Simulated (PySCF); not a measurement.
# C7H13BrO2: results and run times by method

C7H13BrO2 (SMILES COC(CC(=O)Br)C(C)C) has 23 atoms, and is taken here as neutral and with spin multiplicity 1. An NMR calculation at the PBE0/pcSseg-1 level (259 basis functions) needed 67 s in PySCF, on 1 thread of an Arm Neoverse V2. Every run below took under five minutes.

Neighbour distances: C–Br 1.97 Å, C–O 1.18 to 1.40 Å, C–C 1.50 to 1.54 Å, C–H 1.10 to 1.11 Å. NMR calculations, run with PySCF 2.14.0 (with in-house routines). Settings: pcSseg-1 (259 functions); density fitting. Each run used 1 thread of an Arm Neoverse V2.

| Method | Mean C shielding (ppm) | Mean H shielding (ppm) | HOMO–LUMO gap (eV) | Wall time | Notes |
| --- | --- | --- | --- | --- | --- |
| KT3 | 116.9 | 29.27 | 4.18 | 82 s |  |
| PBE0 | 117.1 | 29.19 | 6.38 | 67 s | continuum solvent, water |

No ratio is drawn from the two times, since the runs differ in settings.

Each time is the wall time of a single run on a shared host, where other jobs can slow it. The results hold for the settings shown, and need not be converged.
